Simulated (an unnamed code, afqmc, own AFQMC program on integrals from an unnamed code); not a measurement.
C2H4S: results and run times by method

C2H4S has 7 atoms, and is taken here as neutral and with spin multiplicity 3, which need not be its ground state. A run at the AFQMC/CISD/def2-TZVP level (123 basis functions) finished in afqmc, on one NVIDIA H100 GPU and 2 threads of an AMD EPYC 7R13 (Zen 3), building on an earlier run.

Neighbour distances: C–S 1.73 Å, C–H 1.09 Å. Single points, run with the unnamed code. Settings: unrestricted.

Method   Basis                       Energy (hartree)  Correlation energy (hartree)  Wall time  Hardware                                           Notes
PBE      def2-TZVP (123 functions)   −476.44804        –                             2.3 s      1 thread, AMD EPYC 7R13 (Zen 3)
r²SCAN   def2-TZVP (123 functions)   −476.65814        –                             4.2 s      1 thread, AMD EPYC 7R13 (Zen 3)
B3LYP    def2-TZVP (123 functions)   −476.75093        –                             2.9 s      1 thread, AMD EPYC 7R13 (Zen 3)
PBE0     def2-TZVP (123 functions)   −476.49247        –                             2.9 s      1 thread, AMD EPYC 7R13 (Zen 3)
ωB97M-V  def2-TZVP (123 functions)   −476.65547        –                             9.5 s      1 thread, AMD EPYC 7R13 (Zen 3)
B2PLYP   def2-TZVP (123 functions)   −476.51886        –                             4.1 s      1 thread, AMD EPYC 7R13 (Zen 3)                    7 frozen orbitals
CCSD(T)  def2-TZVPP (160 functions)  −476.07469        −0.53197                      3.1 s      1 × NVIDIA H100 + 1 thread, AMD EPYC 7R13 (Zen 3)  7 frozen orbitals
CCSD(T)  def2-QZVPP (304 functions)  −476.12240        −0.56453                      12 s       1 × NVIDIA H100 + 1 thread, AMD EPYC 7R13 (Zen 3)  7 frozen orbitals

No ratio to PBE/def2-TZVP is drawn for the higher levels, because of different hardware or settings or searches for a lower state.

The geometry is the same as above. Single point, run with afqmc (an in-house AFQMC program). Settings: def2-TZVP (123 functions); unrestricted; 18 correlated electrons; integrals made beforehand; AFQMC/CISD (phaseless, with the CISD trial state; statistical error 0.33 millihartree). Result: energy −476.06261 hartree.

Neighbour distances at the start: C–S 1.66 to 1.80 Å, C–H 1.03 to 1.14 Å. Geometry optimisation, run with the unnamed code. Settings: def2-SVP (66 functions); unrestricted. PBE0 took 22 s on one NVIDIA H100 GPU and 1 thread of an AMD EPYC 7R13 (Zen 3). Result: energy −476.26337 hartree, dipole 0.88 D.

The AFQMC/CISD/def2-TZVP run was launched with:
    afqmc ham --method phaseless --trial cisd --walkers 900 --populations 20 --least-time 60 --time-step 0.005 --steps-per-block 50 --equilibration-blocks 28 --max-blocks 4000 --target-error 0.00026 --factor-cut 1e-05 --start spin_pure --seed 6731 --release-times 0.24,0.51,0.99,1.5 --release-step 0.03 --release-every 4 --taylor-order 6

Each time is the wall time of a single run on a host shared with other jobs, which makes it rough. Other jobs may have used the GPU too. The times of the unnamed code are those of a development build of December 2026. Unless noted, its times include a search for a lower state from other starts. The results hold for the settings shown, and need not be converged.
